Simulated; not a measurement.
# Timings for GeSi3H2: HF and r²SCAN

GeSi3H2 (SMILES [H+].[H+].[Si-]#[Si][Si]#[Ge-]) has 6 atoms, and is taken here as neutral and with spin multiplicity 1. A run at the r²SCAN-D4/def2-SVP level (96 basis functions) finished in 1.9 s, on 1 thread of an Intel Xeon 6975P-C (Granite Rapids). Every run below took under ten seconds.

Neighbour distances: Ge–Si 2.46 Å, Si–Si 2.19 to 2.26 Å. No bond of normal length joins GeSi3, H and H, which come within 2.08 Å. Single points, run with an electronic-structure code. Hardware for each run: 1 thread of an Intel Xeon 6975P-C (Granite Rapids).
- r²SCAN-D4 (def2-SVP, 96 functions; no search from other starts): 1.9 s; energy −2945.85059 hartree, HOMO–LUMO gap 0.78 eV
- HF (STO-3G, 47 functions): 0.64 s; energy −2909.29487 hartree

No cost ratio is given, since the runs differ in settings.

The r²SCAN-D4/def2-SVP run was launched with `dft run input.yaml --threads 1 --pin off --max-ram 2610MiB --events-out events.jsonl --progress --plain --runs-dir runs`.

Each time is the wall time of a single run on a host shared with other jobs, which makes it rough. The times of the program are those of a development build of December 2026. Unless noted, its times include a search for a lower state from other starts. Results belong to these settings; their convergence is not shown here.
